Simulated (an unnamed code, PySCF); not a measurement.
# Timings for C5H8AlF: PBE, CCSD(T) and more

C5H8AlF has 15 atoms, and is taken here as neutral and with spin multiplicity 1. A run at the CCSD(T)/def2-SVP level (142 basis functions) took 27 s in the unnamed code, on 4 threads of an Arm Neoverse V1.

Neighbour distances include: Al–F 1.65 Å, Al–C 2.01 to 2.43 Å, C–C 1.21 to 1.55 Å, Al–H 1.53 Å. TDDFT calculations with polarisability, computed with PySCF 2.14.0 (with in-house routines). Settings: density fitting.

| Method | Basis | Lowest singlet excitation (eV) | HOMO–LUMO gap (eV) | Notes |
| --- | --- | --- | --- | --- |
| HCTH407 | 6-311+G(2d,p) (245 functions) | 5.46 | 5.42 | 3 singlets; Tamm–Dancoff |
| PBE | def2-SVPD (211 functions) | 5.44 | 5.39 | 1 singlet and 2 triplets |
| PBE0 | def2-SVPD (211 functions) | 6.19 | 7.57 | 6 singlets and 2 triplets; also fields on a grid |

No ratio to PBE/def2-SVPD is drawn for PBE0/def2-SVPD, since the runs differ in settings.

Another geometry was used too. Neighbour distances include: Al–F 1.68 Å, Al–C 1.99 to 2.44 Å, C–C 1.22 to 1.56 Å, Al–H 1.58 Å. Single points, computed with the unnamed code. Hardware for each run: 4 threads of an Arm Neoverse V1.

| Method | Basis | Energy (hartree) | Correlation energy (hartree) | Wall time | Notes |
| --- | --- | --- | --- | --- | --- |
| MP2 | def2-TZVPP (340 functions) | −536.65613 | −1.15222 | 8.7 s | 11 frozen orbitals |
| CCSD(T) | def2-SVP (142 functions) | −536.09319 | −1.01580 | 27 s | 11 frozen orbitals |

No ratio is drawn from the two times, since the runs differ in settings.

Another geometry was used too. Neighbour distances include: Al–F 1.65 Å, Al–C 2.01 to 2.45 Å, C–C 1.21 to 1.56 Å, Al–H 1.53 Å. Single point, computed with the unnamed code. Settings: def2-SVP (142 functions); no search from other starts. r²SCAN-D4 took 2.2 s on 4 threads of an Arm Neoverse V1. Result: energy −537.14483 hartree.

The CCSD(T)/def2-SVP run was launched with `dft run input.yaml --threads 4 --pin off --max-ram 7830MiB --events-out events.jsonl --progress --plain --runs-dir runs`.

Each time is the wall time of a single run on a shared host, where other jobs can slow it. The unnamed code was a development build of December 2026, and later builds may differ in speed. Unless noted, its times include a search for a lower state from other starts. Results belong to these settings; their convergence is not shown here.
